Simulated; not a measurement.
GeSiH4SF2: results and run times by method

GeSiH4SF2 (SMILES F[Si](F)(S)[GeH3]) has 9 atoms, and is taken here as neutral and with spin multiplicity 3, which need not be its ground state. A run at the B3LYP5/def2-mTZVPP level (158 basis functions) needed 14 s, on 4 threads of an Arm Neoverse V2.

Neighbour distances include: Ge–Si 2.37 Å, Si–S 2.12 Å, Si–F 1.59 Å, Ge–H 1.53 to 1.54 Å. Single points, computed with an electronic-structure code. Settings: unrestricted. Hardware for each run: 4 threads of an Arm Neoverse V2.

Method   Basis                        Energy (hartree)  Wall time
B3LYP5   def2-mTZVPP (158 functions)  −2966.58403       14 s
ωB97X-V  def2-SVP (116 functions)     −2965.69149       47 s

No ratio is drawn from the two times, since the runs differ in settings.

The B3LYP5/def2-mTZVPP run was launched with:
    dft run in.yaml --threads 4 --pin off --events-out ev --progress --plain --max-ram 10444MiB

Times are wall-clock times, each measured once on a host shared with other jobs, which makes it rough. The times of the program are those of a development build of December 2026. Unless noted, its times include a search for a lower state from other starts. The results hold for the settings shown, and need not be converged.
